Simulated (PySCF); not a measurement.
# Timings for C5H12N2Si: CAM-B3LYP and PBE0

C5H12N2Si (SMILES C=CCN([SiH3])N=CC) has 20 atoms, and is taken here as neutral and with spin multiplicity 1. An NMR calculation at the PBE0/pcSseg-1 level (203 basis functions) finished in 32 s in PySCF, on 1 thread of an Arm Neoverse V2. Every run below took under a minute.

Neighbour distances include: Si–N 1.77 Å, N–N 1.35 Å, C–N 1.28 to 1.46 Å, C–C 1.33 to 1.50 Å. NMR calculations, run with PySCF 2.14.0 (with in-house routines). Settings: pcSseg-1 (203 functions); density fitting. Hardware for each run: 1 thread of an Arm Neoverse V2.

| Method | Mean C shielding (ppm) | Mean H shielding (ppm) | HOMO–LUMO gap (eV) | Wall time | Notes |
| --- | --- | --- | --- | --- | --- |
| CAM-B3LYP | 83.2 | 27.19 | 8.61 | 42 s |  |
| PBE0 | 85.9 | 26.97 | 6.15 | 32 s | continuum solvent, methanol |

No cost ratio is given, since the runs differ in settings.

Times are wall-clock times, each measured once on a host shared with other jobs, which makes it rough. Results belong to these settings; their convergence is not shown here.
